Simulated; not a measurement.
# Timings for Sr8Zr8O24F: PBEsol and HSE06

The system is a supercell of composition Sr8Zr8O24F with a charge of +1 per cell. A run at the HSE06 level (41 atoms, 1×1×1 shifted k mesh) needed 8.5 s, on one NVIDIA GB200 GPU and 8 threads of an Arm Neoverse V2.

Cell: 41 atoms, edges of 8.260 Å, angles of 90°, 13.75 Å³ per atom. Single point with forces, populations and analysis of states, computed with an electronic-structure code. Settings: plane waves to 420 eV with PAW; a 1×1×1 shifted k mesh; no spin polarisation; symmetry off. HSE06 took 8.5 s on one NVIDIA GB200 GPU and 8 threads of an Arm Neoverse V2. Result: gap 0.66 eV, largest force 0.328 eV/Å.

At one k point in this cell, the results of HSE06 may be off.

Starting cell: 41 atoms, edges of 8.260 Å, angles of 90°, 13.75 Å³ per atom. Its atoms' positions may differ from those above. Relaxation of the atoms, computed with an electronic-structure code. Further output: populations. Settings: plane waves to 420 eV with PAW; a 1×1×1 shifted k mesh; no spin polarisation; symmetry off. PBEsol took 8.1 s on one NVIDIA GB200 GPU and 8 threads of an Arm Neoverse V2. Result: gap 0.18 eV.

The HSE06 run was launched with `dft run in.yaml --threads 8 --pin off --max-ram 118750MiB --runs-dir r --events-out ev --progress --plain --backend cuda --devices 0, --max-vram 170GiB`.

Times are wall-clock times, each measured once on a host shared with other jobs, which makes it rough. Other jobs may have used the GPU too. The times of the program are those of a development build of December 2026. Gaps lie between the cell's highest filled and lowest empty level on the k mesh. The 1×1×1 mesh is coarse, and a denser one would cost more. Results belong to these settings; their convergence is not shown here.
